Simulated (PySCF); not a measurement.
# C5H7HoO2 at 2 levels of theory: results, times and hardware

C5H7HoO2 has 15 atoms, and is taken here as neutral and with spin multiplicity 1. A run at the B3LYP level (166 basis functions) needed 32 s in PySCF, on 4 threads of an Intel Xeon at 2.5 GHz (Skylake/Cascade Lake), building on an earlier run. Every run below took under a minute.

Neighbour distances include: Ho–O 2.03 Å, Ho–C 2.67 to 2.68 Å, C–C 1.41 to 1.42 Å, O–H 0.96 Å. Single points with forces, run with PySCF 2.14.0. Settings: Ho lcecp-1-SVP with ECP56, C def2-SVP, H def2-SVP, O def2-SVP (166 functions); density fitting; 10 f electrons in the core, outside the multiplicity; started from an earlier run. Hardware for each run: 4 threads of an Intel Xeon at 2.5 GHz (Skylake/Cascade Lake).

| Method | Energy (hartree) | HOMO–LUMO gap (eV) | Dipole (D) | Wall time |
| --- | --- | --- | --- | --- |
| revPBE | −382.69069 | 3.64 | 0.80 | 37 s |
| B3LYP | −382.77492 | 4.82 | 0.69 | 32 s |

No ratio is drawn from the two times, because of a start from an earlier run.

The B3LYP run was launched with `OMP_NUM_THREADS=4 python run.py`.

Times are wall-clock times, each measured once on a shared host, where other jobs can slow it. The results hold for the settings shown, and need not be converged.
